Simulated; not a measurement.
# C6H6O2 at 3 levels of theory: results, times and hardware

C6H6O2 (SMILES C=C1CC(=O)C=C1O) has 14 atoms, and is taken here as neutral and with spin multiplicity 1. A run at the CCSD(T)/def2-SVP level (142 basis functions) took 87 s, on 2 threads of an Intel Xeon at 2.5 GHz (Skylake/Cascade Lake). Every run below took under five minutes.

Neighbour distances: C–O 1.21 to 1.34 Å, C–C 1.34 to 1.54 Å, O–H 0.97 Å, C–H 1.09 to 1.10 Å. Single points, computed with an electronic-structure code. Each one ran with 2 threads of an Intel Xeon at 2.5 GHz (Skylake/Cascade Lake).

| Method | Basis | Energy (hartree) | Correlation energy (hartree) | Wall time | Notes |
| --- | --- | --- | --- | --- | --- |
| MP2 | def2-TZVPP (332 functions) | −381.95606 | −1.40426 | 35 s | 8 frozen orbitals |
| CCSD(T) | def2-SVP (142 functions) | −381.34311 | −1.23057 | 87 s | 8 frozen orbitals |

No cost ratio is given, since the runs differ in settings.

Another geometry was used too. Neighbour distances: C–O 1.21 to 1.34 Å, C–C 1.33 to 1.53 Å, O–H 0.97 Å, C–H 1.07 to 1.09 Å. Single point, run with an electronic-structure code. Settings: def2-SVP (142 functions); no search from other starts. r²SCAN-D4 took 5.4 s on 2 threads of an Intel Xeon at 2.5 GHz (Skylake/Cascade Lake). Result: energy −382.17705 hartree, HOMO–LUMO gap 3.15 eV.

The CCSD(T)/def2-SVP run was launched with `dft run input.yaml --threads 2 --pin off --max-ram 5220MiB --events-out events.jsonl --progress --plain --runs-dir runs`.

Times are wall-clock times, each measured once on a shared host, where other jobs can slow it. The program was a development build of December 2026, and later builds may differ in speed. Unless noted, its times include a search for a lower state from other starts. The results hold for the settings shown, and need not be converged.
